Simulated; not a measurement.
# The cost of calculations on GaPHCl

GaPHCl has 4 atoms, and is taken here as neutral and with spin multiplicity 3, which need not be its ground state. A run at the CCSDT(Q)/cc-pVDZ level (68 basis functions) finished in 6.0 s, on one NVIDIA H100 GPU and 2 threads of an AMD EPYC 7R13 (Zen 3).

Neighbour distances: Ga–Cl 2.16 Å, Ga–P 2.32 Å, Ga–H 1.56 Å. Single points, computed with an electronic-structure code. Settings: cc-pVDZ (68 functions); unrestricted.

| Method | Energy (hartree) | Correlation energy (hartree) | Wall time | Hardware | Notes |
| --- | --- | --- | --- | --- | --- |
| PBE | −2726.33686 | – | 3.6 s | 1 thread, AMD EPYC 7R13 (Zen 3) |  |
| r²SCAN | −2726.91242 | – | 4.3 s | 1 thread, AMD EPYC 7R13 (Zen 3) |  |
| HF | −2724.08575 | – | 2.2 s | 1 thread, AMD EPYC 7R13 (Zen 3) |  |
| B3LYP | −2727.06058 | – | 3.2 s | 1 thread, AMD EPYC 7R13 (Zen 3) |  |
| PBE0 | −2726.44911 | – | 3.2 s | 1 thread, AMD EPYC 7R13 (Zen 3) |  |
| ωB97M-V | −2726.83086 | – | 12 s | 1 thread, AMD EPYC 7R13 (Zen 3) |  |
| B2PLYP | −2726.28479 | – | 3.2 s | 1 thread, AMD EPYC 7R13 (Zen 3) | 24 frozen orbitals |
| RPA@PBE | −2724.52348 | −0.47800 | 7.0 s | 1 thread, AMD EPYC 7R13 (Zen 3) | 24 frozen orbitals |
| CCSD(T) | −2724.39621 | −0.31046 | 7.0 s | 1 thread, AMD EPYC 7R13 (Zen 3) | 24 frozen orbitals |
| CCSDT(Q) | −2724.39797 | −0.31221 | 6.0 s | 1 × NVIDIA H100 + 2 threads, AMD EPYC 7R13 (Zen 3) | 24 frozen orbitals |

No ratio to PBE is drawn for the higher levels, because of different hardware or searches for a lower state. CCSDT(Q) lies 1.76 millihartree below CCSD(T).

The CCSDT(Q) run was launched with `dft run in.yaml --threads 2 --pin off --events-out ev --progress --plain --max-ram 15360MiB --backend cuda --devices 0, --max-vram 18GiB`.

Each time is the wall time of a single run on a shared host, where other jobs can slow it. Other jobs may have used the GPU too. The program was a development build of December 2026, and later builds may differ in speed. Unless noted, its times include a search for a lower state from other starts. Results belong to these settings; their convergence is not shown here.
